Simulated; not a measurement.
# C2H7BFNSi: results and run times by method

C2H7BFNSi has 13 atoms, and is taken here as neutral and with spin multiplicity 1. A run at the CCSD(T)/def2-TZVPP level (295 basis functions) finished in 21 min, on 4 threads of an Arm Neoverse V2.

Neighbour distances include: Si–N 1.69 Å, Si–C 1.86 Å, B–Si 1.89 Å, C–F 1.35 Å. Single points, computed with an electronic-structure code. Each one ran with 4 threads of an Arm Neoverse V2.

| Method | Basis | Energy (hartree) | Correlation energy (hartree) | HOMO–LUMO gap (eV) | Dipole (D) | Wall time | Notes |
| --- | --- | --- | --- | --- | --- | --- | --- |
| LDA | def2-TZVPP (295 functions) | −546.19922 | – | 2.81 | – | 2.0 s |  |
| revPBE-D4 | def2-TZVPP (295 functions) | −549.36037 | – | 2.84 | – | 3.2 s |  |
| B97M-V | def2-TZVPP (295 functions) | −549.36575 | – | 3.14 | – | 13 s |  |
| r²SCAN-D4 | def2-TZVPP (295 functions) | −549.30889 | – | 3.12 | 5.70 | 7.0 s | also forces |
| HSE06-D4 | def2-TZVPP (295 functions) | −549.04158 | – | 3.75 | – | 4.8 s |  |
| LC-ωPBE | def2-TZVPP (295 functions) | −549.20522 | – | 8.89 | – | 3.6 s |  |
| PBE0-D4 | def2-TZVPP (295 functions) | −549.06194 | – | 4.51 | – | 4.2 s |  |
| PBE-QIDH | def2-TZVPP (295 functions) | −548.92660 | – | – | – | 9.5 s | 10 frozen orbitals |
| MP2 | def2-QZVPP (565 functions) | −548.52552 | −1.10091 | – | – | 43 s | 10 frozen orbitals |
| RPA@PBE | def2-TZVPP (295 functions) | −549.00902 | −1.67589 | – | – | 9.5 s | 10 frozen orbitals |
| CCSD(T) | def2-TZVPP (295 functions) | −548.51680 | −1.11332 | – | – | 21 min | 10 frozen orbitals |

With matching settings and hardware, PBE-QIDH/def2-TZVPP took about 4.9 times as long as LDA/def2-TZVPP, RPA@PBE/def2-TZVPP about 4.9 times and CCSD(T)/def2-TZVPP about 650 times. No ratio to LDA/def2-TZVPP is drawn for r²SCAN-D4/def2-TZVPP or MP2/def2-QZVPP, since the runs differ in settings.

The CCSD(T)/def2-TZVPP run was launched with `dft run in.yaml --threads 4 --pin off --events-out ev --progress --plain --max-ram 10444MiB`.

Each time is the wall time of a single run on a host shared with other jobs, which makes it rough. The times of the program are those of a development build of December 2026. Unless noted, its times include a search for a lower state from other starts. Results belong to these settings; their convergence is not shown here.
